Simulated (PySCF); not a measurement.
# Timings for C7H11N: PW91 and PBE0

C7H11N (SMILES [H]N=CC1CC2CC2C1) has 19 atoms, and is taken here as neutral and with spin multiplicity 1. An NMR calculation at the PBE0/pcSseg-1 level (191 basis functions) took 59 s in PySCF, on 1 thread of an Arm Neoverse N1.

Neighbour distances: C–N 1.25 Å, C–C 1.50 to 1.54 Å, N–H 1.02 Å, C–H 1.08 to 1.10 Å. NMR calculations, computed with PySCF 2.14.0 (with in-house routines). Settings: density fitting. Each run used 1 thread of an Arm Neoverse N1.

| Method | Basis | Mean C shielding (ppm) | Mean H shielding (ppm) | HOMO–LUMO gap (eV) | Wall time | Notes |
| --- | --- | --- | --- | --- | --- | --- |
| PW91 | 6-31++G** (210 functions) | 145.7 | 28.53 | 4.55 | 78 s |  |
| PBE0 | pcSseg-1 (191 functions) | 137.2 | 28.66 | 7.25 | 59 s | also field gradients and fields on a grid |

No cost ratio is given, since the runs differ in settings.

Times are wall-clock times, each measured once on a host shared with other jobs, which makes it rough. The results hold for the settings shown, and need not be converged.
